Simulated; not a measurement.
# What HF and r²SCAN cost for C2InO2

C2InO2 has 5 atoms, and is taken here with a charge of −1 and with spin multiplicity 1. A run at the r²SCAN-D4/def2-SVPD level (118 basis functions) took 2.6 s, on 2 threads of an Arm Neoverse V1. Every run below took under ten seconds.

Neighbour distances: In–O 2.26 to 2.53 Å, In–C 2.26 to 2.44 Å, C–O 1.27 to 1.71 Å, C–C 1.33 Å. Single points, run with an electronic-structure code. Each one ran with 2 threads of an Arm Neoverse V1.
- r²SCAN-D4 (def2-SVPD, 118 functions; no search from other starts; core potential): 2.6 s; energy −416.52927 hartree
- HF (STO-3G, 47 functions): 0.44 s; energy −5905.04598 hartree

No ratio is drawn from the two times, since the runs differ in settings.

The r²SCAN-D4/def2-SVPD run was launched with `dft run input.yaml --threads 2 --pin off --max-ram 4350MiB --events-out events.jsonl --progress --plain --runs-dir runs`.

Times are wall-clock times, each measured once on a host shared with other jobs, which makes it rough. The times of the program are those of a development build of December 2026. Unless noted, its times include a search for a lower state from other starts. The results hold for the settings shown, and need not be converged.
